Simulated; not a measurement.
# What PBE and PBE0 cost for Zn4O4

Zn4O4 has 8 atoms, and is taken here as neutral and with spin multiplicity 3, which need not be its ground state. A run at the PBE0-D4/def2-TZVPD level (364 basis functions) took 2.3 min, on 4 threads of an Arm Neoverse V1. Every run below took under five minutes.

Neighbour distances: Zn–Zn 2.53 to 2.79 Å, Zn–O 1.78 to 2.29 Å. Single points, computed with an electronic-structure code. Settings: def2-TZVPD (364 functions); unrestricted; no search from other starts. Each run used 4 threads of an Arm Neoverse V1.
- PBE-D4 (started from an earlier run): 36 s; energy −7417.27712 hartree
- PBE0-D4: 2.3 min; energy −7417.30005 hartree

No ratio is drawn from the two times, since the runs differ in settings.

The PBE0-D4 run was launched with `dft run in.yaml --threads 4 --pin off --events-out ev --progress --plain --max-ram 6963MiB`.

Each time is the wall time of a single run on a shared host, where other jobs can slow it. The times of the program are those of a development build of December 2026. The results hold for the settings shown, and need not be converged.
